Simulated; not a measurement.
The cost of calculations on RuTe2

The system is a crystal of composition RuTe2. A relaxation of cell and atoms at the r²SCAN+rVV10 level (6 atoms, 6×6×4 k mesh) needed 3.7 min, on 2 threads of an Arm Neoverse V1. Every run below took under five minutes.

Starting cell: 6 atoms, space group P6_3mc, edges of 4.368, 4.368 and 8.048 Å, angles of 90°, 90° and 120°, 22.17 Å³ per atom. Relaxation of cell and atoms, computed with an electronic-structure code. Further output: fields on a grid. Settings: plane waves to 500 eV with PAW; a 6×6×4 k mesh; no spin polarisation. r²SCAN+rVV10 took 3.7 min on 2 threads of an Arm Neoverse V1. Result: relaxed volume 22.69 Å³/atom, no gap.

Starting cell: 6 atoms, space group P1, edges of 4.397, 4.391 and 8.087 Å, angles of 90.2°, 90° and 120.3°, 22.48 Å³ per atom. Relaxation of cell and atoms, computed with an electronic-structure code. Settings: plane waves to 420 eV with PAW; a 6×6×2 k mesh; no spin polarisation. PBEsol took 1.7 min on 2 threads of an Arm Neoverse V1. Result: relaxed volume 22.20 Å³/atom, no gap.

The r²SCAN+rVV10 run was launched with:
    dft run input.yaml --threads 2 --pin off --max-ram 2211MiB --backend cpu --events-out ev --progress --plain --runs-dir out

Each time is the wall time of a single run on a shared host, where other jobs can slow it. The program was a development build of December 2026, and later builds may differ in speed. Results belong to these settings; their convergence is not shown here.
